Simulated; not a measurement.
# C3H2FNSe at 3 levels of theory: results, times and hardware

C3H2FNSe (SMILES Fc1cn[se]c1) has 8 atoms, and is taken here as neutral and with spin multiplicity 1. A run at the CCSD(T)/def2-SVP level (112 basis functions) took 26 s, on 2 threads of an Intel Xeon at 2.7 GHz. Every run below took under a minute.

Neighbour distances include: N–Se 1.81 Å, C–Se 1.85 Å, C–F 1.33 Å, C–N 1.30 Å. Single points, computed with an electronic-structure code. Hardware for each run: 2 threads of an Intel Xeon at 2.7 GHz.

| Method | Basis | Energy (hartree) | Correlation energy (hartree) | Wall time | Notes |
| --- | --- | --- | --- | --- | --- |
| MP2 | def2-TZVPP (231 functions) | −2669.74329 | −1.18750 | 11 s | 14 frozen orbitals |
| CCSD(T) | def2-SVP (112 functions) | −2668.95139 | −1.01895 | 26 s | 14 frozen orbitals |

No ratio is drawn from the two times, since the runs differ in settings.

Another geometry was used too. Neighbour distances include: N–Se 1.78 Å, C–Se 1.84 Å, C–F 1.34 Å, C–N 1.30 Å. Single point, run with an electronic-structure code. Settings: def2-SVP (112 functions); no search from other starts. r²SCAN-D4 took 2.8 s on 2 threads of an Intel Xeon at 2.7 GHz. Result: energy −2670.99183 hartree.

The CCSD(T)/def2-SVP run was launched with `dft run input.yaml --threads 2 --pin off --max-ram 4350MiB --events-out events.jsonl --progress --plain --runs-dir runs`.

Each time is the wall time of a single run on a host shared with other jobs, which makes it rough. The times of the program are those of a development build of December 2026. Unless noted, its times include a search for a lower state from other starts. Results belong to these settings; their convergence is not shown here.
